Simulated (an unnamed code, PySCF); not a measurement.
# C3H10Si2 at 13 levels of theory: results, times and hardware

C3H10Si2 has 15 atoms, and is taken here as neutral and with spin multiplicity 1. A run at the CCSD(T)/def2-TZVPP level (317 basis functions) needed 3.4 min in the unnamed code, on 4 threads of an Intel Xeon 6975P-C (Granite Rapids).

Neighbour distances include: Si–Si 2.59 Å, Si–C 1.89 to 1.90 Å, C–C 1.52 Å, Si–H 1.49 Å. Single points, computed with the unnamed code. Hardware for each run: 4 threads of an Intel Xeon 6975P-C (Granite Rapids).

| Method | Basis | Energy (hartree) | Correlation energy (hartree) | HOMO–LUMO gap (eV) | Dipole (D) | Wall time | Notes |
| --- | --- | --- | --- | --- | --- | --- | --- |
| BLYP-D4 | def2-TZVPP (317 functions) | −699.32056 | – | 5.46 | – | 1.9 s |  |
| revPBE-D4 | def2-TZVPP (317 functions) | −699.26171 | – | 5.51 | – | 1.8 s |  |
| B97M-V | def2-TZVPP (317 functions) | −699.24412 | – | 5.94 | – | 6.5 s |  |
| r²SCAN-D4 | def2-TZVPP (317 functions) | −699.25824 | – | 6.04 | 0.53 | 3.7 s | also forces |
| HSE06-D4 | def2-TZVPP (317 functions) | −698.98021 | – | 6.64 | – | 3.0 s |  |
| PBE0-D4 | def2-TZVPP (317 functions) | −699.00222 | – | 7.40 | – | 3.2 s |  |
| ωB97X-V | def2-TZVPP (317 functions) | −699.26326 | – | 11.59 | – | 6.0 s |  |
| PBE-QIDH | def2-TZVPP (317 functions) | −698.80652 | – | – | – | 7.0 s | 13 frozen orbitals |
| MP2 | def2-QZVPP (611 functions) | −698.19839 | −0.82210 | – | – | 24 s | 13 frozen orbitals |
| RPA@PBE | def2-TZVPP (317 functions) | −698.65626 | −1.36425 | – | – | 4.6 s | 13 frozen orbitals |
| CCSD(T) | def2-TZVPP (317 functions) | −698.22254 | −0.86969 | – | – | 3.4 min | 13 frozen orbitals |

With matching settings and hardware, PBE-QIDH/def2-TZVPP took about 3.8 times as long as BLYP-D4/def2-TZVPP, RPA@PBE/def2-TZVPP about 2.5 times and CCSD(T)/def2-TZVPP about 110 times. No ratio to BLYP-D4/def2-TZVPP is drawn for r²SCAN-D4/def2-TZVPP or MP2/def2-QZVPP, since the runs differ in settings.

Another geometry was used too. Neighbour distances include: Si–Si 2.77 Å, Si–C 1.92 to 1.93 Å, C–C 1.52 Å, Si–H 1.46 to 1.47 Å. NMR calculations, run with PySCF 2.14.0 (with in-house routines). Settings: density fitting. Each one ran with 1 thread of an AMD EPYC 7B13 (Zen 3).

| Method | Basis | Mean C shielding (ppm) | Mean H shielding (ppm) | HOMO–LUMO gap (eV) | Notes |
| --- | --- | --- | --- | --- | --- |
| KT3 | def2-SVPD (188 functions) | 184.5 | 29.26 | 5.47 |  |
| PBE0 | pcSseg-1 (149 functions) | 180.5 | 29.16 | 7.51 | also field gradients |

The CCSD(T)/def2-TZVPP run was launched with `dft run in.yaml --threads 4 --pin off --events-out ev --progress --plain --max-ram 10444MiB`.

Each time is the wall time of a single run on a host shared with other jobs, which makes it rough. The unnamed code was a development build of December 2026, and later builds may differ in speed. Unless noted, its times include a search for a lower state from other starts. The results hold for the settings shown, and need not be converged.
